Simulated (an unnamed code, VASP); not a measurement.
# How long does HSE06 take for In5Ga3As8?

The system is a crystal of composition In5Ga3As8. A run at the HSE06 level (16 atoms, 3×3×3 k mesh) finished in 1.7 min in the unnamed code, on 16 threads of an Arm Neoverse V1.

Cell: 16 atoms, space group I-4m2, edges of 8.353 Å, angles of 60°, 25.76 Å³ per atom. Single points with analysis of states, computed with the unnamed code. Settings: a 3×3×3 k mesh; no spin polarisation. Each run used 16 threads of an Arm Neoverse V1.
- r²SCAN (plane waves to 500 eV with PAW): 9.9 s; gap 0.29 eV
- HSE06 (plane waves to 420 eV with PAW; also fields on a grid): 1.7 min; gap 0.62 eV

No cost ratio is given, since the runs differ in settings.

The cell is the same as above. Single points with forces and stress, run with VASP 6.6.1. Settings: a 3×3×3 k mesh; no spin polarisation. Hardware for each run: 1 MPI rank on a virtual AMD Turin.
- PBEsol (plane waves to 500 eV with PAW (As, Ga_d, In_d)): no gap, pressure 0.9 GPa, largest force 0.001 eV/Å
- r²SCAN (plane waves to 550 eV with PAW (As, Ga_d, In_d)): gap 0.28 eV, pressure 1.3 GPa, largest force 0.047 eV/Å

The HSE06 run was launched with `dft run input.yaml --threads 16 --pin off --max-ram 49152MiB --backend cpu --events-out ev --progress --plain --runs-dir out`.

Times are wall-clock times, each measured once on a host shared with other jobs, which makes it rough. The unnamed code was a development build of December 2026, and later builds may differ in speed. Gaps are read on the k mesh, which can miss the band edges. The results hold for the settings shown, and need not be converged.
